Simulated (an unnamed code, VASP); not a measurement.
# Zr2P3S: results and run times by method

The system is a crystal of composition Zr2P3S.

Cell: 6 atoms, space group P4mm, edges of 3.600, 3.600 and 7.859 Å, angles of 90°, 16.97 Å³ per atom. Single points with forces and stress, computed with VASP 6.6.1. Settings: plane waves to 520 eV with PAW (P, S, Zr_sv); a 10×10×6 k mesh; no spin polarisation. Hardware for each run: 1 MPI rank on an Intel Xeon 6975P-C (Granite Rapids).
- LDA: 4.5 min; no gap, pressure −6.7 GPa, largest force 0.034 eV/Å
- r²SCAN (also populations): 11 min; no gap, pressure 0.0 GPa, largest force 0.096 eV/Å

No ratio is drawn from the two times, since the runs differ in settings. The time of r²SCAN includes a first step with PBE, which took 3.2 min.

The cell is the same as above. Single point with forces, stress, bands on a path, DOS, populations and fields on a grid, run with the unnamed code. Settings: plane waves to 420 eV with PAW; an 8×8×4 k mesh; no spin polarisation. HSE06 result: no gap, pressure −2.4 GPa, largest force 0.075 eV/Å.

The HSE06 run was launched with `dft run input.yaml --threads 2 --pin off --max-ram 5120MiB --backend cpu --events-out ev --progress --plain --runs-dir out`.

Each time is the wall time of a single run on a host shared with other jobs, which makes it rough. Results belong to these settings; their convergence is not shown here.
